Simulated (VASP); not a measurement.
# What PBE and r²SCAN cost for Hf4Si

The system is a crystal of composition Hf4Si. A run at the r²SCAN level (5 atoms, 8×8×8 k mesh) finished in 13 min in VASP, with 1 MPI rank on an AMD EPYC (Zen 5).

Cell: 5 atoms, space group I4/m, edges of 5.352 Å, angles of 98.9°, 98.9° and 133.7°, 20.38 Å³ per atom. Single points with forces and stress, run with VASP 6.6.1. Settings: an 8×8×8 k mesh; no spin polarisation.

| Method | Basis | Gap (eV) | Pressure (GPa) | Largest force (eV/Å) | Wall time | Hardware | Notes |
| --- | --- | --- | --- | --- | --- | --- | --- |
| PBE | PAW (Hf_pv, Si), 520 eV | none | −0.4 | 0.010 | 8.5 min | 1 MPI rank, Intel Xeon Platinum 8259CL (Cascade Lake) | also fields on a grid |
| r²SCAN | PAW (Hf_pv, Si), 550 eV | none | −1.8 | 0.080 | 13 min | 1 MPI rank, AMD EPYC (Zen 5) |  |

No ratio is drawn from the two times, since the runs differ in hardware and settings. The time of r²SCAN includes a first step with PBE, which took 2.7 min.

Each step of the r²SCAN run was launched with `mpirun -np 1 vasp_std > vasp.out`.

Each time is the wall time of a single run on a host shared with other jobs, which makes it rough. Results belong to these settings; their convergence is not shown here.
